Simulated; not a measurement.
CH3FSSi: results and run times by method

CH3FSSi (SMILES F[SiH]1CS1) has 7 atoms, and is taken here as neutral and with spin multiplicity 1. A run at the CCSD(T)/def2-TZVPP level (188 basis functions) took 47 s, on 2 threads of an Intel Xeon Platinum 8259CL (Cascade Lake). Every run below took under a minute.

Neighbour distances include: Si–S 2.06 Å, Si–F 1.59 Å, C–S 1.89 Å, Si–C 1.82 Å. Single points, computed with an electronic-structure code. Each one ran with 2 threads of an Intel Xeon Platinum 8259CL (Cascade Lake).

Method     Basis                       Energy (hartree)  Correlation energy (hartree)  HOMO–LUMO gap (eV)  Dipole (D)  Wall time  Notes
BLYP-D4    def2-TZVPP (188 functions)  −827.56550        –                             5.02                –           2.9 s
revPBE-D4  def2-TZVPP (188 functions)  −827.42345        –                             5.13                –           3.1 s
B97M-V     def2-TZVPP (188 functions)  −827.37964        –                             5.69                –           9.0 s
r²SCAN-D4  def2-TZVPP (188 functions)  −827.47215        –                             5.64                1.64        6.5 s      also forces
BHLYP-D4   def2-TZVPP (188 functions)  −827.52975        –                             9.31                –           4.2 s
HSE06-D4   def2-TZVPP (188 functions)  −827.16751        –                             6.52                –           4.3 s
PBE0-D4    def2-TZVPP (188 functions)  −827.18803        –                             7.30                –           3.8 s
B2PLYP     def2-TZVPP (188 functions)  −827.25129        –                             –                   –           8.5 s      12 frozen orbitals
MP2        def2-QZVPP (344 functions)  −826.45692        −0.76599                      –                   –           23 s       12 frozen orbitals
RPA@PBE    def2-TZVPP (188 functions)  −826.75487        −1.14263                      –                   –           5.0 s      12 frozen orbitals
CCSD(T)    def2-TZVPP (188 functions)  −826.43077        −0.76673                      –                   –           47 s       12 frozen orbitals

With matching settings and hardware, B2PLYP/def2-TZVPP took about 2.9 times as long as BLYP-D4/def2-TZVPP, RPA@PBE/def2-TZVPP about 1.7 times and CCSD(T)/def2-TZVPP about 16 times. No ratio to BLYP-D4/def2-TZVPP is drawn for r²SCAN-D4/def2-TZVPP or MP2/def2-QZVPP, since the runs differ in settings.

The CCSD(T)/def2-TZVPP run was launched with:
    dft run in.yaml --threads 2 --pin off --events-out ev --progress --plain --max-ram 4352MiB

Each time is the wall time of a single run on a host shared with other jobs, which makes it rough. The program was a development build of December 2026, and later builds may differ in speed. Unless noted, its times include a search for a lower state from other starts. The results hold for the settings shown, and need not be converged.
